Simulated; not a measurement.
# The cost of calculations on C5H5NOSe

C5H5NOSe (SMILES CC(=O)c1cc[se]n1) has 13 atoms, and is taken here as neutral and with spin multiplicity 1. A run at the CCSD(T)/def2-SVP level (155 basis functions) finished in 66 s, on 4 threads of an Arm Neoverse V1.

Neighbour distances include: N–Se 1.83 Å, C–Se 1.87 Å, C–O 1.22 Å, C–N 1.33 Å. Single points, computed with an electronic-structure code. Hardware for each run: 4 threads of an Arm Neoverse V1.
- MP2 (def2-TZVPP, 335 functions; 16 frozen orbitals): 14 s; energy −2722.99735 hartree, correlation energy −1.50370 hartree
- CCSD(T) (def2-SVP, 155 functions; 16 frozen orbitals): 66 s; energy −2722.14832 hartree, correlation energy −1.32437 hartree

No ratio is drawn from the two times, since the runs differ in settings.

Another geometry was used too. Neighbour distances include: N–Se 1.76 Å, C–Se 1.85 Å, C–O 1.21 Å, C–N 1.31 Å. Single point, computed with an electronic-structure code. Settings: def2-SVP (155 functions); no search from other starts. r²SCAN-D4 took 2.3 s on 4 threads of an Arm Neoverse V1. Result: energy −2724.33592 hartree.

The CCSD(T)/def2-SVP run was launched with `dft run input.yaml --threads 4 --pin off --max-ram 7830MiB --events-out events.jsonl --progress --plain --runs-dir runs`.

Each time is the wall time of a single run on a shared host, where other jobs can slow it. The times of the program are those of a development build of December 2026. Unless noted, its times include a search for a lower state from other starts. Results belong to these settings; their convergence is not shown here.
